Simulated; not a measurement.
# What PBE and CCSD(T) cost for Na6Au

Na6Au has 7 atoms, and is taken here with a charge of +1 and with spin multiplicity 1. A run at the CCSD(T)/def2-SVP level (122 basis functions) took 91 s, on 4 threads of an Arm Neoverse N1, building on an earlier run. Every run below took under five minutes.

Neighbour distances: Na–Au 2.86 to 3.01 Å, Na–Na 3.23 to 3.84 Å. Single points, computed with an electronic-structure code. Settings: no search from other starts; core potential; started from an earlier run. Hardware for each run: 4 threads of an Arm Neoverse N1.

| Method | Basis | Energy (hartree) | Correlation energy (hartree) | HOMO–LUMO gap (eV) | Wall time | Notes |
| --- | --- | --- | --- | --- | --- | --- |
| BLYP-D4 | def2-TZVP (232 functions) | −1109.46731 | – | 0.86 | 11 s |  |
| PBE-D4 | def2-TZVP (232 functions) | −1108.82565 | – | 0.88 | 9.0 s | also forces |
| r²SCAN-D4 | def2-TZVP (232 functions) | −1109.33505 | – | 1.01 | 19 s |  |
| PBE0-D4 | def2-TZVP (232 functions) | −1108.85290 | – | 1.82 | 15 s |  |
| r²SCAN0-D4 | def2-TZVP (232 functions) | −1109.22702 | – | 1.87 | 23 s |  |
| ωB97M-V | def2-TZVP (232 functions) | −1109.26325 | – | 4.22 | 49 s |  |
| MP2 | def2-TZVP (232 functions) | −1107.38137 | −1.52333 | – | 15 s | 6 frozen orbitals |
| CCSD(T) | def2-SVP (122 functions) | −1105.96511 | −0.46501 | – | 91 s | 6 frozen orbitals |

No ratio to PBE-D4/def2-TZVP is drawn for the higher levels, since the runs differ in settings.

The CCSD(T)/def2-SVP run was launched with `dft run in.yaml --threads 4 --pin off --events-out ev --progress --plain --max-ram 4787MiB`.

Each time is the wall time of a single run on a shared host, where other jobs can slow it. The program was a development build of December 2026, and later builds may differ in speed. Results belong to these settings; their convergence is not shown here.
